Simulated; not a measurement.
# C2H10AlAsO at 2 levels of theory: results, times and hardware

C2H10AlAsO has 15 atoms, and is taken here with a charge of +1 and with spin multiplicity 2. A run at the RPA@HF/def2-TZVP level (238 basis functions) needed 33 s, on 4 threads of an Arm Neoverse V2. Every run below took under a minute.

Neighbour distances include: Al–As 2.75 Å, Al–O 1.73 Å, Al–C 1.96 Å, As–H 1.51 Å. Single points, computed with an electronic-structure code. Settings: unrestricted. Hardware for each run: 4 threads of an Arm Neoverse V2.

| Method | Basis | Energy (hartree) | Correlation energy (hartree) | Wall time | Notes |
| --- | --- | --- | --- | --- | --- |
| LC-ωPBE | x2c-TZVPPall (323 functions) | −2660.54417 | – | 53 s | also forces |
| RPA@HF | def2-TZVP (238 functions) | −2633.44359 | −1.09899 | 33 s | 17 frozen orbitals |

No ratio is drawn from the two times, since the runs differ in settings.

The RPA@HF/def2-TZVP run was launched with `dft run in.yaml --threads 4 --pin off --events-out ev --progress --plain --max-ram 11315MiB`.

Times are wall-clock times, each measured once on a shared host, where other jobs can slow it. The times of the program are those of a development build of December 2026. Unless noted, its times include a search for a lower state from other starts. Results belong to these settings; their convergence is not shown here.
